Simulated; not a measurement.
# What HF and r²SCAN cost for CH6OSiSn

CH6OSiSn has 10 atoms, and is taken here as neutral and with spin multiplicity 1. A run at the r²SCAN-D4/def2-SVP level (102 basis functions) took 2.0 s, on 2 threads of an Arm Neoverse V2. Every run below took under ten seconds.

Neighbour distances include: Sn–C 2.28 Å, Si–O 1.66 Å, Si–C 1.89 Å, Sn–H 1.82 Å. Single points, computed with an electronic-structure code. Each run used 2 threads of an Arm Neoverse V2.

| Method | Basis | Energy (hartree) | Wall time | Notes |
| --- | --- | --- | --- | --- |
| r²SCAN-D4 | def2-SVP (102 functions) | −620.55876 | 2.0 s | no search from other starts; core potential |
| HF | STO-3G (52 functions) | −6363.62606 | 0.40 s |  |

No ratio is drawn from the two times, since the runs differ in settings.

The r²SCAN-D4/def2-SVP run was launched with `dft run input.yaml --threads 2 --pin off --max-ram 4350MiB --events-out events.jsonl --progress --plain --runs-dir runs`.

Each time is the wall time of a single run on a host shared with other jobs, which makes it rough. The program was a development build of December 2026, and later builds may differ in speed. Unless noted, its times include a search for a lower state from other starts. The results hold for the settings shown, and need not be converged.
